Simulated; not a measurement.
# How long does PBE0 take for In14As14H34?

In14As14H34 has 62 atoms, and is taken here as neutral and with spin multiplicity 1. A run at the PBE0-D4/def2-SVP level (982 basis functions) took 14 s, on one NVIDIA H100 GPU and 10 threads of an AMD EPYC 7R13 (Zen 3), building on an earlier run. Every run below took under a minute.

Neighbour distances: In–As 2.63 to 2.77 Å, In–H 1.74 to 1.75 Å, As–H 1.53 Å. Single points, computed with an electronic-structure code. Settings: def2-SVP (982 functions); no search from other starts; density fitting; core potential; started from an earlier run. Each one ran with one NVIDIA H100 GPU and 10 threads of an AMD EPYC 7R13 (Zen 3).
- PBE-D4: 7.0 s; energy −33976.75525 hartree, HOMO–LUMO gap 2.95 eV
- r²SCAN-D4 (also forces): 10 s; energy −33982.38113 hartree, HOMO–LUMO gap 3.34 eV, dipole 2.93 D
- PBE0-D4: 14 s; energy −33977.73390 hartree, HOMO–LUMO gap 4.51 eV
- r²SCANh-D4 (also forces): 23 s; energy −33982.12453 hartree, HOMO–LUMO gap 3.89 eV, dipole 2.98 D

No ratio to PBE-D4 is drawn for r²SCAN-D4, PBE0-D4 or r²SCANh-D4, because of different settings or a start from an earlier run.

The PBE0-D4 run was launched with `dft run in.yaml --threads 10 --pin off --events-out ev --progress --plain --max-ram 110592MiB --backend cuda --devices 0, --max-vram 75GiB`.

Times are wall-clock times, each measured once on a shared host, where other jobs can slow it. The times of the program are those of a development build of December 2026. Results belong to these settings; their convergence is not shown here.
